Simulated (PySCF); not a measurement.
# What WP04 and PBE0 cost for C5H9BO2

C5H9BO2 (SMILES OB(O)C1CC=CC1) has 17 atoms, and is taken here as neutral and with spin multiplicity 1. A run at the PBE0/def2-SVP level (157 basis functions) finished in 9.2 s in PySCF, on 1 thread of an Arm Neoverse V1. Every run below took under a minute.

Neighbour distances include: B–O 1.36 Å, C–C 1.32 to 1.55 Å, B–C 1.60 Å, O–H 0.96 Å. NMR calculation, run with PySCF 2.14.0 (with in-house routines). Settings: pcSseg-1 (181 functions); density fitting; continuum solvent, cyclohexane. WP04 took 24 s on 1 thread of an Arm Neoverse V1. Result: mean C shielding 97.6 ppm, mean H shielding 28.66 ppm, HOMO–LUMO gap 6.61 eV.

The geometry is the same as above. Single point, computed with PySCF 2.14.0 (with in-house routines). Settings: def2-SVP (157 functions); density fitting; continuum solvent, cyclohexane. PBE0 took 9.2 s on 1 thread of an Arm Neoverse V1. Result: energy −370.64509 hartree, HOMO–LUMO gap 7.66 eV, dipole 3.24 D.

Times are wall-clock times, each measured once on a host shared with other jobs, which makes it rough. Results belong to these settings; their convergence is not shown here.
